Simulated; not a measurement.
# Timings for C6H4O2Se: r²SCAN, CCSD(T) and more

C6H4O2Se (SMILES O=Cc1cc[se]c1C=O) has 13 atoms, and is taken here as neutral and with spin multiplicity 1. A run at the CCSD(T)/def2-SVP level (164 basis functions) took 3.8 min, on 2 threads of an Intel Xeon at 2.5 GHz (Skylake/Cascade Lake). Every run below took under five minutes.

Neighbour distances: C–Se 1.86 to 1.87 Å, C–O 1.21 Å, C–C 1.37 to 1.48 Å, C–H 1.09 to 1.12 Å. Single points, run with an electronic-structure code. Hardware for each run: 2 threads of an Intel Xeon at 2.5 GHz (Skylake/Cascade Lake).
- MP2 (def2-TZVPP, 352 functions; 17 frozen orbitals): 77 s; energy −2780.87497 hartree, correlation energy −1.66817 hartree
- CCSD(T) (def2-SVP, 164 functions; 17 frozen orbitals): 3.8 min; energy −2779.92749 hartree, correlation energy −1.45449 hartree

No cost ratio is given, since the runs differ in settings.

Another geometry was used too. Neighbour distances: C–Se 1.85 to 1.87 Å, C–O 1.20 to 1.21 Å, C–C 1.36 to 1.46 Å, C–H 1.07 to 1.11 Å. Single point, run with an electronic-structure code. Settings: def2-SVP (164 functions); no search from other starts. r²SCAN-D4 took 7.2 s on 2 threads of an Intel Xeon at 2.5 GHz (Skylake/Cascade Lake). Result: energy −2782.23007 hartree, HOMO–LUMO gap 2.73 eV.

The CCSD(T)/def2-SVP run was launched with `dft run input.yaml --threads 2 --pin off --max-ram 5220MiB --events-out events.jsonl --progress --plain --runs-dir runs`.

Times are wall-clock times, each measured once on a host shared with other jobs, which makes it rough. The program was a development build of December 2026, and later builds may differ in speed. Unless noted, its times include a search for a lower state from other starts. The results hold for the settings shown, and need not be converged.
